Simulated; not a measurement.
InSi3H4F: results and run times by method

InSi3H4F has 9 atoms, and is taken here as neutral and with spin multiplicity 1. A run at the r²SCAN-D4/def2-SVP level (114 basis functions) needed 2.9 s, on 2 threads of an Intel Xeon Platinum 8259CL (Cascade Lake). Every run below took under ten seconds.

Neighbour distances: Si–Si 2.32 Å, Si–F 1.75 Å, Si–H 1.49 to 1.55 Å. No bond of normal length joins Si3H3F, In and H, which come within 2.30 Å. Single points, run with an electronic-structure code. Each run used 2 threads of an Intel Xeon Platinum 8259CL (Cascade Lake).

Method     Basis                     Energy (hartree)  HOMO–LUMO gap (eV)  Wall time  Notes
r²SCAN-D4  def2-SVP (114 functions)  −1160.38129       0.85                2.9 s      no search from other starts; core potential
HF         STO-3G (63 functions)     −6639.78185       –                   1.3 s

No cost ratio is given, since the runs differ in settings.

The r²SCAN-D4/def2-SVP run was launched with:
    dft run input.yaml --threads 2 --pin off --max-ram 4350MiB --events-out events.jsonl --progress --plain --runs-dir runs

Times are wall-clock times, each measured once on a shared host, where other jobs can slow it. The times of the program are those of a development build of December 2026. Unless noted, its times include a search for a lower state from other starts. The results hold for the settings shown, and need not be converged.
